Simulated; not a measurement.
# BH3O2: results and run times by method

BH3O2 has 6 atoms, and is taken here with a charge of −1 and with spin multiplicity 2. A run at the MP2/def2-TZVPP level (135 basis functions) finished in 2.2 s, on 1 thread of an Arm Neoverse V2. Every run below took under a minute.

Neighbour distances: B–O 1.29 to 1.44 Å, O–H 0.96 Å, B–H 1.27 Å. No bond of normal length joins BH2O2 and H, which come within 1.85 Å. Single points, computed with an electronic-structure code. Settings: def2-TZVPP (135 functions); unrestricted. Each one ran with 1 thread of an Arm Neoverse V2.

| Method | Energy (hartree) | Correlation energy (hartree) | Wall time | Notes |
| --- | --- | --- | --- | --- |
| PBE | −177.00262 | – | 3.3 s |  |
| r²SCAN | −177.11329 | – | 6.9 s |  |
| HF | −176.23364 | – | 1.4 s |  |
| B3LYP | −177.21501 | – | 3.6 s |  |
| ωB97M-V | −177.13678 | – | 14 s |  |
| MP2 | −176.84085 | −0.60721 | 2.2 s | 3 frozen orbitals |

No ratio to PBE is drawn for the higher levels, because of searches for a lower state.

The MP2 run was launched with `dft run in.yaml --threads 1 --pin off --max-ram 3480MiB --events-out events.jsonl --progress --plain --runs-dir runs`.

Times are wall-clock times, each measured once on a host shared with other jobs, which makes it rough. The times of the program are those of a development build of December 2026. Unless noted, its times include a search for a lower state from other starts. Results belong to these settings; their convergence is not shown here.
